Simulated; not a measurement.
# The cost of calculations on GeSiH4OCl

GeSiH4OCl (SMILES Cl[SiH2][O][GeH2]) has 8 atoms, and is taken here as neutral and with spin multiplicity 2. A run at the CCSD(T)/def2-SVP level (102 basis functions) needed 15 s, on 2 threads of an Intel Xeon 6975P-C (Granite Rapids). Every run below took under a minute.

Neighbour distances include: Ge–O 1.83 Å, Si–Cl 2.10 Å, Si–O 1.66 Å, Ge–H 1.57 to 1.58 Å. Single points, run with an electronic-structure code. Settings: unrestricted. Each one ran with 2 threads of an Intel Xeon 6975P-C (Granite Rapids).
- PBE0 (def2-TZVPD, 219 functions; also forces): 7.8 s; energy −2903.83317 hartree, dipole 1.26 D
- MP2 (def2-TZVPP, 219 functions; 20 frozen orbitals): 4.8 s; energy −2901.92145 hartree, correlation energy −0.78122 hartree
- CCSD(T) (def2-SVP, 102 functions; 20 frozen orbitals): 15 s; energy −2901.18755 hartree, correlation energy −0.67660 hartree

No ratio to PBE0/def2-TZVPD is drawn for MP2/def2-TZVPP or CCSD(T)/def2-SVP, since the runs differ in settings.

Another geometry was used too. Neighbour distances include: Ge–O 1.78 Å, Si–Cl 2.01 Å, Si–O 1.61 Å, Ge–H 1.60 Å. Single point, computed with an electronic-structure code. Settings: def2-SVP (102 functions); unrestricted; no search from other starts. r²SCAN-D4 took 1.9 s on 2 threads of an Intel Xeon 6975P-C (Granite Rapids). Result: energy −2903.72442 hartree.

The CCSD(T)/def2-SVP run was launched with `dft run input.yaml --threads 2 --pin off --max-ram 4350MiB --events-out events.jsonl --progress --plain --runs-dir runs`.

Times are wall-clock times, each measured once on a host shared with other jobs, which makes it rough. The program was a development build of December 2026, and later builds may differ in speed. Unless noted, its times include a search for a lower state from other starts. The results hold for the settings shown, and need not be converged.
